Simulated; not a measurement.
# What PBE and CCSD(T) cost for MgGaH2F

MgGaH2F has 5 atoms, and is taken here as neutral and with spin multiplicity 1. A run at the CCSD(T)/def2-TZVPP level (139 basis functions) finished in 23 s, on 2 threads of an Arm Neoverse V2. Every run below took under a minute.

Neighbour distances: Mg–Ga 2.68 Å, Ga–F 1.95 Å, Mg–F 1.97 Å, Ga–H 1.56 Å. Single points, run with an electronic-structure code. Settings: def2-TZVPP (139 functions). Each one ran with 2 threads of an Arm Neoverse V2.
- PBE-D4: 1.2 s; energy −2225.54157 hartree
- r²SCAN-D4: 2.8 s; energy −2225.97117 hartree
- B3LYP-D4: 1.6 s; energy −2226.13298 hartree
- PBE0-D4: 1.5 s; energy −2225.59502 hartree, HOMO–LUMO gap 3.03 eV
- ωB97M-V: 6.0 s; energy −2225.90297 hartree
- CCSD(T) (11 frozen orbitals): 23 s; energy −2224.25270 hartree, correlation energy −0.72654 hartree

On like hardware and at like settings, r²SCAN-D4 took about 2.2 times as long as PBE-D4, ωB97M-V about 4.8 times and CCSD(T) about 18 times.

The CCSD(T) run was launched with `dft run in.yaml --threads 2 --pin off --events-out ev --progress --plain --max-ram 4352MiB`.

Each time is the wall time of a single run on a shared host, where other jobs can slow it. The program was a development build of December 2026, and later builds may differ in speed. Unless noted, its times include a search for a lower state from other starts. The results hold for the settings shown, and need not be converged.
